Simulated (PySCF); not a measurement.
# Timings for C5H12Si2: B3LYP and PBE0

C5H12Si2 (SMILES CC(C)[SiH2]C#C[SiH3]) has 19 atoms, and is taken here as neutral and with spin multiplicity 1. An NMR calculation at the PBE0/pcSseg-1 level (193 basis functions) finished in 38 s in PySCF, on 1 thread of an Intel Xeon Platinum 8488C (Sapphire Rapids). Every run below took under a minute.

Neighbour distances: Si–C 1.85 to 1.91 Å, C–C 1.21 to 1.53 Å, Si–H 1.47 Å, C–H 1.09 to 1.10 Å. NMR calculations, run with PySCF 2.14.0 (with in-house routines). Settings: density fitting.
- B3LYP (STO-3G, 55 functions): 5.8 s on 1 thread of an Arm Neoverse V2; mean C shielding 187.2 ppm, mean H shielding 31.83 ppm, HOMO–LUMO gap 9.64 eV
- PBE0 (pcSseg-1, 193 functions; also fields on a grid): 38 s on 1 thread of an Intel Xeon Platinum 8488C (Sapphire Rapids); mean C shielding 128.9 ppm, mean H shielding 29.21 ppm, HOMO–LUMO gap 7.40 eV

No ratio is drawn from the two times, since the runs differ in hardware and settings.

Each time is the wall time of a single run on a shared host, where other jobs can slow it. Results belong to these settings; their convergence is not shown here.
